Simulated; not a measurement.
# The cost of calculations on CHFO3Si

CHFO3Si has 7 atoms, and is taken here with a charge of −1 and with spin multiplicity 2. A run at the r²SCAN0-D3(BJ)/6-31G level (60 basis functions) took 1.9 s, on 4 threads of an Intel Xeon 6975P-C (Granite Rapids).

Neighbour distances include: Si–F 1.58 Å, Si–O 1.61 to 1.65 Å, Si–C 1.80 Å, C–O 1.17 to 1.44 Å. Single points with forces, computed with an electronic-structure code. Settings: unrestricted. Hardware for each run: 4 threads of an Intel Xeon 6975P-C (Granite Rapids).

| Method | Basis | Energy (hartree) | Wall time | Notes |
| --- | --- | --- | --- | --- |
| revPBE-D3(BJ)-ATM | def2-mTZVPP (147 functions) | −653.77578 | 2.9 s |  |
| r²SCAN0-D3(BJ) | 6-31G (60 functions) | −653.27317 | 1.9 s | density fitting |

No cost ratio is given, since the runs differ in settings.

The r²SCAN0-D3(BJ)/6-31G run was launched with `dft run in.yaml --threads 4 --pin off --events-out ev --progress --plain --max-ram 10444MiB`.

Times are wall-clock times, each measured once on a host shared with other jobs, which makes it rough. The program was a development build of December 2026, and later builds may differ in speed. Unless noted, its times include a search for a lower state from other starts. The results hold for the settings shown, and need not be converged.
